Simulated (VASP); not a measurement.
# What PBE and r²SCAN cost for GdTe2

The system is a crystal of composition GdTe2. A run at the r²SCAN level (3 atoms, 8×8×8 k mesh) needed 24 min in VASP, with 1 MPI rank on an Intel Xeon.

Cell: 3 atoms, space group Fm-3m, edges of 5.269 Å, angles of 60°, 34.48 Å³ per atom. Single points with populations, run with VASP 6.6.1. Settings: an 8×8×8 k mesh; spin-polarised. Each run used 1 MPI rank on an Intel Xeon.

| Method | Basis | Gap (eV) | Pressure (GPa) | Net moment (μB) | Wall time | Notes |
| --- | --- | --- | --- | --- | --- | --- |
| PBE | PAW (Gd, Te), 600 eV | none | 0.1 | 6.89 | 6.1 min | also fields on a grid |
| r²SCAN | PAW (Gd, Te), 800 eV | none | −0.2 | 6.97 | 24 min |  |

No cost ratio is given, since the runs differ in settings. The time of r²SCAN includes a first step with PBE, which took 11 min.

Each step of the r²SCAN run was launched with `mpirun -np 1 vasp_std > vasp.out`.

Times are wall-clock times, each measured once on a host shared with other jobs, which makes it rough. The results hold for the settings shown, and need not be converged.
